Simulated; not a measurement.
# How long does r²SCAN take for BPH2O2?

BPH2O2 has 6 atoms, and is taken here as neutral and with spin multiplicity 1. A run at the r²SCAN-D4/def2-SVP level (70 basis functions) needed 1.0 s, on 2 threads of an Arm Neoverse V2. Every run below took under ten seconds.

Neighbour distances: P–O 1.55 Å, B–P 2.18 Å, B–O 1.56 Å, B–H 1.18 Å. Single points, computed with an electronic-structure code. Each one ran with 2 threads of an Arm Neoverse V2.

| Method | Basis | Energy (hartree) | Wall time | Notes |
| --- | --- | --- | --- | --- |
| r²SCAN-D4 | def2-SVP (70 functions) | −517.53316 | 1.0 s | no search from other starts |
| HF | STO-3G (26 functions) | −510.16301 | 0.08 s |  |

No ratio is drawn from the two times, since the runs differ in settings.

The r²SCAN-D4/def2-SVP run was launched with `dft run input.yaml --threads 2 --pin off --max-ram 4350MiB --events-out events.jsonl --progress --plain --runs-dir runs`.

Times are wall-clock times, each measured once on a host shared with other jobs, which makes it rough. The program was a development build of December 2026, and later builds may differ in speed. Unless noted, its times include a search for a lower state from other starts. Results belong to these settings; their convergence is not shown here.
